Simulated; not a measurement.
# Timings for C2H6ClNSi: BLYP, CCSD(T) and more

C2H6ClNSi (SMILES C[SiH2]C(=N)Cl) has 11 atoms, and is taken here as neutral and with spin multiplicity 1. A run at the CCSD(T)/def2-TZVPP level (261 basis functions) finished in 1.7 min, on 4 threads of an Intel Xeon Platinum 8488C (Sapphire Rapids). Every run below took under five minutes.

Neighbour distances include: C–Cl 1.79 Å, Si–C 1.86 to 1.90 Å, C–N 1.25 Å, Si–H 1.49 Å. Single points, run with an electronic-structure code. Each run used 4 threads of an Intel Xeon Platinum 8488C (Sapphire Rapids).

| Method | Basis | Energy (hartree) | Correlation energy (hartree) | HOMO–LUMO gap (eV) | Dipole (D) | Wall time | Notes |
| --- | --- | --- | --- | --- | --- | --- | --- |
| BLYP-D4 | def2-TZVPP (261 functions) | −884.30130 | – | 4.70 | – | 1.9 s |  |
| revPBE-D4 | def2-TZVPP (261 functions) | −884.18783 | – | 4.71 | – | 2.1 s |  |
| B97M-V | def2-TZVPP (261 functions) | −884.14215 | – | 5.39 | – | 6.5 s |  |
| r²SCAN-D4 | def2-TZVPP (261 functions) | −884.20944 | – | 5.15 | 1.09 | 4.0 s | also forces |
| HSE06-D4 | def2-TZVPP (261 functions) | −883.89144 | – | 6.32 | – | 3.5 s |  |
| PBE0-D4 | def2-TZVPP (261 functions) | −883.91379 | – | 7.11 | – | 3.0 s |  |
| r²SCAN0-D4 | def2-TZVPP (261 functions) | −884.18367 | – | 7.41 | – | 4.6 s |  |
| PBE-QIDH | def2-TZVPP (261 functions) | −883.71555 | – | – | – | 5.5 s | 13 frozen orbitals |
| MP2 | def2-QZVPP (491 functions) | −883.12539 | −0.91584 | – | – | 24 s | 13 frozen orbitals |
| RPA@PBE | def2-TZVPP (261 functions) | −883.54570 | −1.42675 | – | – | 4.3 s | 13 frozen orbitals |
| CCSD(T) | def2-TZVPP (261 functions) | −883.12566 | −0.94384 | – | – | 1.7 min | 13 frozen orbitals |

With matching settings and hardware, PBE-QIDH/def2-TZVPP took about 2.9 times as long as BLYP-D4/def2-TZVPP, RPA@PBE/def2-TZVPP about 2.3 times and CCSD(T)/def2-TZVPP about 55 times. No ratio to BLYP-D4/def2-TZVPP is drawn for r²SCAN-D4/def2-TZVPP or MP2/def2-QZVPP, since the runs differ in settings.

The CCSD(T)/def2-TZVPP run was launched with `dft run in.yaml --threads 4 --pin off --events-out ev --progress --plain --max-ram 10444MiB`.

Times are wall-clock times, each measured once on a host shared with other jobs, which makes it rough. The program was a development build of December 2026, and later builds may differ in speed. Unless noted, its times include a search for a lower state from other starts. The results hold for the settings shown, and need not be converged.
